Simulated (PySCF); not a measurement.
What HF and TPSSh cost for GdH5O

GdH5O has 7 atoms, and is taken here with a charge of −1 and with spin multiplicity 1. A run at the TPSSh level (70 basis functions) needed 5.3 s in PySCF, on 2 threads of an Arm Neoverse V1, building on an earlier run.

Neighbour distances: Gd–O 2.58 Å, Gd–H 2.33 to 2.53 Å, O–H 0.99 Å. Single points with forces, computed with PySCF 2.14.0. Settings: Gd lcecp-0-SVP with ECP54, H def2-SVP, O def2-SVP (70 functions); density fitting; 8 f electrons in the core, outside the multiplicity; started from an earlier run. Hardware for each run: 2 threads of an Arm Neoverse V1.

Method  Energy (hartree)  HOMO–LUMO gap (eV)  Wall time
HF      −107.17535        8.88                1.1 s
TPSSh   −108.04075        4.02                5.3 s

No ratio is drawn from the two times, because of a start from an earlier run.

The TPSSh run was launched with:
    OMP_NUM_THREADS=2 python run.py

Times are wall-clock times, each measured once on a host shared with other jobs, which makes it rough. The results hold for the settings shown, and need not be converged.
